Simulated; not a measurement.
# The cost of calculations on CH3MgN

CH3MgN (SMILES C#[N+][MgH2-]) has 6 atoms, and is taken here as neutral and with spin multiplicity 1. A run at the r²SCAN-D4/def2-SVP level (61 basis functions) finished in 0.75 s, on 2 threads of an Arm Neoverse V2. Every run below took under ten seconds.

Neighbour distances: Mg–N 2.38 Å, C–N 1.14 Å, Mg–H 1.63 Å, C–H 1.06 Å. Single points, run with an electronic-structure code. Hardware for each run: 2 threads of an Arm Neoverse V2.
- r²SCAN-D4 (def2-SVP, 61 functions; no search from other starts): 0.75 s; energy −294.44130 hartree
- HF (STO-3G, 22 functions): 0.06 s; energy −289.90809 hartree

No cost ratio is given, since the runs differ in settings.

The r²SCAN-D4/def2-SVP run was launched with `dft run input.yaml --threads 2 --pin off --max-ram 4350MiB --events-out events.jsonl --progress --plain --runs-dir runs`.

Each time is the wall time of a single run on a host shared with other jobs, which makes it rough. The times of the program are those of a development build of December 2026. Unless noted, its times include a search for a lower state from other starts. Results belong to these settings; their convergence is not shown here.
